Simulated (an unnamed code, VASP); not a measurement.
# Co2Pb at 2 levels of theory: results, times and hardware

The system is a crystal of composition Co2Pb. A relaxation of cell and atoms at the r²SCAN level (6 atoms, 10×10×10 k mesh) needed 4.2 min in the unnamed code, on 1 thread of an Intel Xeon 6975P-C (Granite Rapids).

Starting cell: 6 atoms, space group Fd-3m, edges of 5.093 Å, angles of 60°, 15.57 Å³ per atom. Relaxation of cell and atoms, computed with the unnamed code. Further output: populations and fields on a grid. Settings: plane waves to 500 eV with PAW; a 10×10×10 k mesh; spin-polarised. r²SCAN took 4.2 min on 1 thread of an Intel Xeon 6975P-C (Granite Rapids). Result: relaxed volume 15.91 Å³/atom, no gap, net moment 7.59 μB.

Another cell: 6 atoms, space group Fd-3m, edges of 5.372 Å, angles of 60°, 18.27 Å³ per atom. Single point, computed with VASP 6.6.1. Settings: plane waves to 600 eV with PAW (Co, Pb_d); an 8×8×8 k mesh; no spin polarisation; PBEsol. Result: no gap, pressure −19.5 GPa.

A busy host probably lengthened the run of PBEsol.

The r²SCAN run was launched with `dft run input.yaml --threads 1 --pin off --max-ram 2560MiB --backend cpu --events-out ev --progress --plain --runs-dir out`.

Each time is the wall time of a single run on a host shared with other jobs, which makes it rough. The unnamed code was a development build of December 2026, and later builds may differ in speed. With spin, its times can include a search for a lower state. Some runs may not have reached the lowest state. The results hold for the settings shown, and need not be converged.
